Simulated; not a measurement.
# What PBEsol and r²SCAN cost for Ba8YZr7O24

The system is a supercell of composition Ba8YZr7O24. A run at the r²SCAN level (40 atoms, 1×1×1 shifted k mesh) needed 75 s, on 7 threads of an Arm Neoverse V2. Every run below took under ten minutes.

Starting cell: 40 atoms, edges of 8.362 Å, angles of 90°, 14.62 Å³ per atom. Relaxation of the atoms, computed with an electronic-structure code. Further output: populations. Settings: plane waves to 420 eV with PAW; a 1×1×1 shifted k mesh; spin-polarised; symmetry off. PBEsol took 5.4 min on 7 threads of an Arm Neoverse V2. Result: gap 0.45 eV, net moment 1.00 μB.

Cell: 40 atoms, edges of 8.362 Å, angles of 90°, 14.62 Å³ per atom. Its atoms' positions may differ from those above. Single point with forces, populations and analysis of states, computed with an electronic-structure code. Settings: plane waves to 500 eV with PAW; a 1×1×1 shifted k mesh; spin-polarised; symmetry off. r²SCAN took 75 s on 7 threads of an Arm Neoverse V2. Result: gap 0.02 eV, largest force 0.083 eV/Å, net moment 1.00 μB.

The r²SCAN run was launched with `dft run in.yaml --threads 7 --pin off --max-ram 13300MiB --runs-dir r --events-out ev --progress --plain`.

Times are wall-clock times, each measured once on a shared host, where other jobs can slow it. The times of the program are those of a development build of December 2026. With spin, its times can include a search for a lower state. Gaps lie between the cell's highest filled and lowest empty level on the k mesh. The 1×1×1 mesh is coarse, and a denser one would cost more. The results hold for the settings shown, and need not be converged.
